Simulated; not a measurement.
# C2H3B2F at 2 levels of theory: results, times and hardware

C2H3B2F (SMILES FB1BC=C1) has 8 atoms, and is taken here as neutral and with spin multiplicity 1. A run at the r²SCAN-D4/def2-SVP level (85 basis functions) finished in 3.9 s, on 1 thread of an AMD EPYC 7R43 (Zen 3).

Neighbour distances include: B–F 1.33 Å, C–C 1.37 Å, B–C 1.52 to 1.53 Å, B–B 1.61 Å. Single points, run with an electronic-structure code. Each run used 1 thread of an AMD EPYC 7R43 (Zen 3).

| Method | Basis | Energy (hartree) | HOMO–LUMO gap (eV) | Wall time | Notes |
| --- | --- | --- | --- | --- | --- |
| r²SCAN-D4 | def2-SVP (85 functions) | −227.24396 | 4.86 | 3.9 s | no search from other starts |
| HF | STO-3G (28 functions) | −223.31485 | – | 0.39 s |  |

No cost ratio is given, since the runs differ in settings.

The r²SCAN-D4/def2-SVP run was launched with `dft run input.yaml --threads 1 --pin off --max-ram 2610MiB --events-out events.jsonl --progress --plain --runs-dir runs`.

Times are wall-clock times, each measured once on a shared host, where other jobs can slow it. The times of the program are those of a development build of December 2026. Unless noted, its times include a search for a lower state from other starts. The results hold for the settings shown, and need not be converged.
